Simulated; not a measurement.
# Timings for In2O4: PBE, MP2 and more

In2O4 has 6 atoms, and is taken here with a charge of −1 and with spin multiplicity 2. A run at the MP2/def2-TZVPD level (272 basis functions) finished in 13 s, on 4 threads of an AMD EPYC 9R45 (Zen 5), building on an earlier run. Every run below took under a minute.

Neighbour distances: In–In 3.36 Å, In–O 2.24 Å, O–O 1.42 Å. Single points, run with an electronic-structure code. Settings: def2-TZVPD (272 functions); unrestricted; no search from other starts; core potential; started from an earlier run. Hardware for each run: 4 threads of an AMD EPYC 9R45 (Zen 5).

| Method | Energy (hartree) | Correlation energy (hartree) | Wall time | Notes |
| --- | --- | --- | --- | --- |
| LDA | −678.50449 | – | 1.7 s |  |
| PBE-D4 | −680.96672 | – | 3.3 s | also forces |
| r²SCAN-D4 | −681.22591 | – | 6.5 s |  |
| HF | −677.83275 | – | 15 s |  |
| PBE0-D4 | −680.88149 | – | 14 s |  |
| MP2 | −679.29014 | −1.45737 | 13 s | 12 frozen orbitals |

No ratio to PBE-D4 is drawn for r²SCAN-D4, PBE0-D4 or MP2, since the runs differ in settings. The highest filled level lies above zero in at least one run, where the extra charge is then held only by the finite basis. ⟨S²⟩ of the unrestricted determinant reaches 1.87, against 0.75 for a pure spin state.

The MP2 run was launched with `dft run in.yaml --threads 4 --pin off --events-out ev --progress --plain --max-ram 4787MiB`.

Each time is the wall time of a single run on a host shared with other jobs, which makes it rough. The times of the program are those of a development build of December 2026. Results belong to these settings; their convergence is not shown here.
